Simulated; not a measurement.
# How long does CCSD(T) take for AlSiH2O?

AlSiH2O has 5 atoms, and is taken here as neutral and with spin multiplicity 2. A run at the CCSD(T)/def2-TZVPP level (143 basis functions) finished in 16 s, on 2 threads of an Arm Neoverse V2. Every run below took under a minute.

Neighbour distances: Si–O 1.62 Å, Al–O 1.70 Å, Al–H 1.58 Å. Single points, computed with an electronic-structure code. Settings: def2-TZVPP (143 functions); unrestricted. Each one ran with 2 threads of an Arm Neoverse V2.
- PBE-D4: 7.5 s; energy −608.04108 hartree
- r²SCAN-D4: 21 s; energy −608.31369 hartree
- B3LYP-D4: 9.5 s; energy −608.46205 hartree
- PBE0-D4: 6.0 s; energy −608.08776 hartree
- ωB97M-V: 38 s; energy −608.35041 hartree
- CCSD(T) (11 frozen orbitals): 16 s; energy −607.39572 hartree, correlation energy −0.43180 hartree

No ratio to PBE-D4 is drawn for the higher levels, because of different settings or searches for a lower state.

The CCSD(T) run was launched with `dft run in.yaml --threads 2 --pin off --events-out ev --progress --plain --max-ram 4352MiB`.

Each time is the wall time of a single run on a shared host, where other jobs can slow it. The program was a development build of December 2026, and later builds may differ in speed. Unless noted, its times include a search for a lower state from other starts. Results belong to these settings; their convergence is not shown here.
